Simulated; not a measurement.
# What PBE and CCSD(T) cost for Cu2F

Cu2F has 3 atoms, and is taken here with a charge of +1 and with spin multiplicity 1. A run at the CCSD(T)/def2-TZVPP level (159 basis functions) needed 13 s, on 4 threads of an Arm Neoverse N1, building on an earlier run.

Neighbour distances: Cu–F 1.87 Å. Single points, computed with an electronic-structure code. Settings: no search from other starts. Hardware for each run: 4 threads of an Arm Neoverse N1.

| Method | Basis | Energy (hartree) | Correlation energy (hartree) | HOMO–LUMO gap (eV) | Wall time | Notes |
| --- | --- | --- | --- | --- | --- | --- |
| PBE-D4 | def2-TZVP (121 functions) | −3380.11042 | – | 1.79 | 1.3 s | started from an earlier run |
| revPBE-D4 | def2-TZVP (121 functions) | −3380.46536 | – | 1.81 | 1.4 s | started from an earlier run |
| r²SCAN-D4 | def2-TZVP (121 functions) | −3380.62020 | – | 2.22 | 3.2 s | started from an earlier run |
| HF | 6-31G (63 functions) | −3376.50705 | – | 11.03 | 0.50 s |  |
| B3LYP-D4 | def2-TZVP (121 functions) | −3380.80217 | – | 4.10 | 2.1 s | started from an earlier run |
| BHLYP-D4 | def2-TZVP (121 functions) | −3380.56798 | – | 7.68 | 2.6 s | started from an earlier run |
| ωB97M-V | def2-TZVP (121 functions) | −3380.50944 | – | 9.32 | 6.5 s | started from an earlier run |
| B2PLYP | def2-TZVP (121 functions) | −3380.05801 | – | – | 3.5 s | 19 frozen orbitals; started from an earlier run |
| MP2 | def2-TZVP (121 functions) | −3378.25429 | −1.05572 | – | 1.5 s | 19 frozen orbitals; started from an earlier run |
| RPA@PBE | def2-TZVP (121 functions) | −3378.44778 | −1.33334 | – | 2.9 s | 19 frozen orbitals; started from an earlier run |
| CCSD(T) | def2-TZVPP (159 functions) | −3378.32158 | −1.12082 | – | 13 s | 19 frozen orbitals; started from an earlier run |

No ratio to PBE-D4/def2-TZVP is drawn for the higher levels, because of different settings or a start from an earlier run.

The CCSD(T)/def2-TZVPP run was launched with `dft run in.yaml --threads 4 --pin off --events-out ev --progress --plain --max-ram 3916MiB`.

Times are wall-clock times, each measured once on a shared host, where other jobs can slow it. The program was a development build of December 2026, and later builds may differ in speed. The results hold for the settings shown, and need not be converged.
